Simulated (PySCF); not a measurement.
# The cost of calculations on C5H14GaN

C5H14GaN (SMILES C=CC[N+](C)(C)[GaH3-]) has 21 atoms, and is taken here as neutral and with spin multiplicity 1. An NMR calculation at the B3LYP/pcSseg-1 level (213 basis functions) finished in 2.0 min in PySCF, on 1 thread of an Intel Xeon at 2.5 GHz. Every run below took under five minutes.

Neighbour distances include: Ga–N 2.15 Å, C–N 1.46 to 1.48 Å, C–C 1.33 to 1.50 Å, Ga–H 1.59 Å. NMR calculations, run with PySCF 2.14.0 (with in-house routines). Settings: pcSseg-1 (213 functions); density fitting. Each run used 1 thread of an Intel Xeon at 2.5 GHz.

| Method | Mean C shielding (ppm) | Mean H shielding (ppm) | HOMO–LUMO gap (eV) | Wall time | Notes |
| --- | --- | --- | --- | --- | --- |
| B3LYP | 94.8 | 27.75 | 6.51 | 2.0 min |  |
| PBE0 | 100.5 | 27.60 | 7.57 | 2.7 min | continuum solvent, chloroform |

No ratio is drawn from the two times, since the runs differ in settings.

Times are wall-clock times, each measured once on a shared host, where other jobs can slow it. The results hold for the settings shown, and need not be converged.
